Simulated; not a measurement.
# The cost of calculations on C48H34

C48H34 (SMILES c1ccc(-c2ccc(-c3ccc(-c4ccc(-c5ccc(-c6ccc(-c7ccc(-c8ccccc8)cc7)cc6)cc5)cc4)cc3)cc2)cc1) has 82 atoms, and is taken here as neutral and with spin multiplicity 1. A run at the RPA@PBE/def2-SVP level (842 basis functions) needed 24 s, on one NVIDIA H100 GPU and 4 threads of an AMD EPYC 7R13 (Zen 3), building on an earlier run. Every run below took under a minute.

Neighbour distances: C–C 1.40 to 1.48 Å, C–H 1.10 Å. Single points, run with an electronic-structure code. Settings: no search from other starts; started from an earlier run. Each one ran with one NVIDIA H100 GPU and 4 threads of an AMD EPYC 7R13 (Zen 3).

| Method | Basis | Energy (hartree) | Correlation energy (hartree) | HOMO–LUMO gap (eV) | Dipole (D) | Wall time | Notes |
| --- | --- | --- | --- | --- | --- | --- | --- |
| PBE-D4 | def2-TZVP (1692 functions) | −1848.01093 | – | 2.57 | – | 17 s | density fitting |
| r²SCAN-D4 | def2-SVP (842 functions) | −1847.28572 | – | 2.81 | 0.02 | 16 s | density fitting; also forces |
| B3LYP-D4 | def2-SVP (842 functions) | −1848.52744 | – | 3.78 | 0.01 | 19 s | density fitting; also forces |
| PBE0-D4 | def2-TZVP (1692 functions) | −1848.15869 | – | 4.02 | – | 20 s | density fitting |
| MP2 | def2-SVP (842 functions) | −1842.41472 | −6.23452 | – | – | 28 s | 48 frozen orbitals |
| RPA@PBE | def2-SVP (842 functions) | −1845.47382 | −9.61480 | – | – | 24 s | 48 frozen orbitals |

No ratio to PBE-D4/def2-TZVP is drawn for the higher levels, because of different settings or a start from an earlier run.

The RPA@PBE/def2-SVP run was launched with `dft run in.yaml --threads 4 --pin off --events-out ev --progress --plain --max-ram 66560MiB --backend cuda --devices 0, --max-vram 37GiB`.

Each time is the wall time of a single run on a shared host, where other jobs can slow it. Other jobs may have used the GPU too. The times of the program are those of a development build of December 2026. Results belong to these settings; their convergence is not shown here.
